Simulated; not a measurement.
# What PBE and B3LYP cost for CHBClNSi

CHBClNSi (SMILES C#[Si]N=BCl) has 6 atoms, and is taken here as neutral and with spin multiplicity 1. A geometry optimisation at the B3LYP-D4/def2-SVP level (83 basis functions) needed 32 s, on 1 thread of an Arm Neoverse V1.

Neighbour distances at the start include: B–Cl 1.69 Å, Si–N 1.69 Å, Si–C 1.67 Å, B–N 1.27 Å. Geometry optimisations, run with an electronic-structure code. Settings: def2-SVP (83 functions). Each run used 1 thread of an Arm Neoverse V1.
- PBE-D4: 11 s; energy −867.13134 hartree, dipole 3.12 D
- B3LYP-D4: 32 s; energy −867.65144 hartree, dipole 3.08 D

No ratio is drawn from the two times, because of possibly different numbers of steps.

The B3LYP-D4 run was launched with `dft run input.yaml --threads 1 --pin off --max-ram 2560MiB --backend cpu --events-out ev --progress --plain --runs-dir out`.

Times are wall-clock times, each measured once on a host shared with other jobs, which makes it rough. The program was a development build of December 2026, and later builds may differ in speed. Unless noted, its times include a search for a lower state from other starts. Results belong to these settings; their convergence is not shown here.
